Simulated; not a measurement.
# C21H28: results and run times by method

C21H28 has 49 atoms, and is taken here as neutral and with spin multiplicity 3, which need not be its ground state. A run at the PBE0-D4/def2-TZVP level (819 basis functions) needed 37 s, on one NVIDIA H100 GPU and 2 threads of an AMD EPYC 7R13 (Zen 3). Every run below took under a minute.

Neighbour distances: C–C 1.53 to 1.58 Å, C–H 1.11 Å. Single points, computed with an electronic-structure code. Settings: def2-TZVP (819 functions); unrestricted; no search from other starts; density fitting. Hardware for each run: one NVIDIA H100 GPU and 2 threads of an AMD EPYC 7R13 (Zen 3).
- PBE-D4 (started from an earlier run): 43 s; energy −816.16477 hartree
- PBE0-D4: 37 s; energy −816.26682 hartree

No cost ratio is given, since the runs differ in settings.

The PBE0-D4 run was launched with `dft run in.yaml --threads 2 --pin off --events-out ev --progress --plain --max-ram 32768MiB --backend cuda --devices 0, --max-vram 18GiB`.

Times are wall-clock times, each measured once on a shared host, where other jobs can slow it. Other jobs may have used the GPU too. The program was a development build of December 2026, and later builds may differ in speed. The results hold for the settings shown, and need not be converged.
